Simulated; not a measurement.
# What r²SCAN and PBE0 cost for C2H10OSi3

C2H10OSi3 (SMILES C[Si]([SiH3])([SiH3])C=O) has 16 atoms, and is taken here as neutral and with spin multiplicity 3, which need not be its ground state. A run at the PBE0/def2-SVPD level (215 basis functions) finished in 13 s, on 2 threads of an Arm Neoverse V2. Every run below took under a minute.

Neighbour distances include: Si–Si 2.35 Å, Si–C 1.88 to 1.94 Å, C–O 1.21 Å, Si–H 1.50 Å. Single point, run with an electronic-structure code. Settings: def2-SVPD (215 functions); unrestricted. PBE0 took 13 s on 2 threads of an Arm Neoverse V2. Result: energy −1024.90035 hartree.

Another geometry was used too. Neighbour distances include: Si–Si 2.34 Å, Si–C 1.91 to 1.92 Å, C–O 1.21 Å, Si–H 1.47 Å. Single point, computed with an electronic-structure code. Settings: def2-SVP (146 functions); unrestricted; no search from other starts. r²SCAN-D4 took 6.0 s on 2 threads of an Arm Neoverse V2. Result: energy −1025.26270 hartree.

The PBE0/def2-SVPD run was launched with `dft run input.yaml --threads 2 --pin off --max-ram 5220MiB --events-out events.jsonl --progress --plain --runs-dir runs`.

Times are wall-clock times, each measured once on a shared host, where other jobs can slow it. The times of the program are those of a development build of December 2026. Unless noted, its times include a search for a lower state from other starts. The results hold for the settings shown, and need not be converged.
